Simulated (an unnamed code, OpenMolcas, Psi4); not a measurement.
TiNH2Cl3: results and run times by method

TiNH2Cl3 (SMILES [NH2][Ti]([Cl])([Cl])[Cl]) has 7 atoms, and is taken here as neutral and with spin multiplicity 3, which need not be its ground state. A run at the CCSD(T)/def2-SVP level (109 basis functions) finished in the unnamed code, on 1 thread of an Arm Neoverse V2.

Neighbour distances: Ti–Cl 2.18 to 2.19 Å, Ti–N 1.84 Å, N–H 1.01 Å. Single points, computed with Psi4 1.11. Settings: def2-SVP (109 functions); unrestricted.

Method      Energy (hartree)  Correlation energy (hartree)  Dipole (D)  Wall time  Hardware                                               Notes
BLYP        −2285.56575       –                             4.22        35 s       1 thread, Intel Xeon 6975P-C (Granite Rapids)          also forces
revPBE      −2285.19878       –                             4.45        33 s       1 thread, Intel Xeon 6975P-C (Granite Rapids)          also forces
r²SCAN      −2285.43988       –                             5.33        61 s       1 thread, Intel Xeon 6975P-C (Granite Rapids)
HF          −2282.10970       –                             8.41        6.9 s      1 thread, Intel Xeon 6975P-C (Granite Rapids)
BHLYP       −2285.45596       –                             1.67        77 s       1 thread, Intel Xeon 6975P-C (Granite Rapids)          also forces
PBE0        −2284.84809       –                             5.93        36 s       1 thread, Intel Xeon 6975P-C (Granite Rapids)
ωB97M-V     −2285.37453       –                             1.63        8.4 min    1 thread, Intel Xeon Platinum 8488C (Sapphire Rapids)
DSD-PBEP86  −2283.93651       –                             –           55 s       1 thread, Intel Xeon Platinum 8488C (Sapphire Rapids)  21 frozen orbitals; density fitting for correlation
MP2         −2282.88845       −0.77875                      –           12 s       1 thread, Intel Xeon 6975P-C (Granite Rapids)          21 frozen orbitals
MP3         −2282.93955       −0.82985                      –           26 s       1 thread, Intel Xeon Platinum 8488C (Sapphire Rapids)  21 frozen orbitals

No ratio to BLYP is drawn for the higher levels, because of different hardware or settings or possibly different loads on the hosts.

The geometry is the same as above. Single points, run with the unnamed code. Settings: unrestricted. Each one ran with 1 thread of an Arm Neoverse V2.

Method   Basis                     Energy (hartree)  Correlation energy (hartree)  Notes
PBE      def2-SVP (109 functions)  −2284.72032       –
HF       def2-SVP (109 functions)  −2282.10970       –
B3LYP    6-31G* (112 functions)    −2286.09414       –
MP2      def2-SVP (109 functions)  −2282.88845       −0.77875                      21 frozen orbitals
CCSD(T)  def2-SVP (109 functions)  −2282.97781       −0.86810                      21 frozen orbitals

No ratio to PBE/def2-SVP is drawn for B3LYP/6-31G*, MP2/def2-SVP or CCSD(T)/def2-SVP, because of different settings or searches for a lower state. MP2/def2-SVP gives 90 % of the correlation energy of CCSD(T)/def2-SVP.

The geometry is the same as above. Single points, run with OpenMolcas 26.06. Settings: def2-SVP (109 functions); unrestricted. Each run used 1 thread of an AMD EPYC 7R43 (Zen 3).

Method  Energy (hartree)  Dipole (D)
PBE     −2284.72032       4.37
r²SCAN  −2285.43981       5.32
HF      −2282.10970       8.41
B3LYP   −2285.62313       5.33

The CCSD(T)/def2-SVP run was launched with:
    dft run in.yaml --threads 1 --pin off --max-ram 3480MiB --events-out events.jsonl --progress --plain --runs-dir runs

Times are wall-clock times, each measured once on a shared host, where other jobs can slow it. Results belong to these settings; their convergence is not shown here.
